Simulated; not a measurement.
# C4H3ClF2O: results and run times by method

C4H3ClF2O (SMILES FC1C=C(Cl)C(F)O1) has 11 atoms, and is taken here as neutral and with spin multiplicity 1. A run at the CCSD(T)/def2-SVP level (131 basis functions) took 27 s, on 4 threads of an Arm Neoverse V1. Every run below took under a minute.

Neighbour distances include: C–Cl 1.72 Å, C–F 1.37 Å, C–O 1.39 to 1.40 Å, C–C 1.33 to 1.52 Å. Single points, run with an electronic-structure code. Each one ran with 4 threads of an Arm Neoverse V1.

| Method | Basis | Energy (hartree) | Correlation energy (hartree) | Wall time | Notes |
| --- | --- | --- | --- | --- | --- |
| MP2 | def2-TZVPP (301 functions) | −888.16062 | −1.54197 | 9.9 s | 12 frozen orbitals |
| CCSD(T) | def2-SVP (131 functions) | −887.21979 | −1.27588 | 27 s | 12 frozen orbitals |

No ratio is drawn from the two times, since the runs differ in settings.

Another geometry was used too. Neighbour distances include: C–Cl 1.69 Å, C–F 1.37 Å, C–O 1.38 to 1.39 Å, C–C 1.33 to 1.52 Å. Single point, computed with an electronic-structure code. Settings: def2-SVP (131 functions); no search from other starts. r²SCAN-D4 took 2.0 s on 4 threads of an Arm Neoverse V1. Result: energy −888.60266 hartree.

The CCSD(T)/def2-SVP run was launched with `dft run input.yaml --threads 4 --pin off --max-ram 7830MiB --events-out events.jsonl --progress --plain --runs-dir runs`.

Times are wall-clock times, each measured once on a host shared with other jobs, which makes it rough. The times of the program are those of a development build of December 2026. Unless noted, its times include a search for a lower state from other starts. The results hold for the settings shown, and need not be converged.
